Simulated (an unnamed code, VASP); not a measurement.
MoAl2As4: results and run times by method

The system is a crystal of composition MoAl2As4. A relaxation of cell and atoms at the r²SCAN+rVV10 level (7 atoms, 4×6×4 k mesh) needed 1.8 h in VASP, with 1 MPI rank on an Intel Xeon (Emerald Rapids).

Starting cell: 7 atoms, space group Pm, edges of 6.950, 3.453 and 5.997 Å, angles of 90°, 72.3° and 90°, 19.59 Å³ per atom. Relaxation of cell and atoms, computed with VASP 6.6.1. Settings: plane waves to 550 eV with PAW (Al, As, Mo_sv); a 4×6×4 k mesh; no spin polarisation. r²SCAN+rVV10 took 1.8 h with 1 MPI rank on an Intel Xeon (Emerald Rapids). Result: relaxed volume 20.26 Å³/atom, no gap.

The time of r²SCAN+rVV10 includes a first relaxation with PBE, which took 19 min.

Starting cell: 7 atoms, space group Pm, edges of 6.236, 3.703 and 6.686 Å, angles of 90°, 90.3° and 90°, 22.06 Å³ per atom. Relaxation of cell and atoms, computed with the unnamed code. Settings: plane waves to 420 eV with PAW; a 4×6×4 k mesh; no spin polarisation; PBEsol. Result: relaxed volume 19.59 Å³/atom, no gap.

Each step of the r²SCAN+rVV10 run was launched with:
    mpirun -np 1 vasp_std > vasp.out

Times are wall-clock times, each measured once on a shared host, where other jobs can slow it. The results hold for the settings shown, and need not be converged.
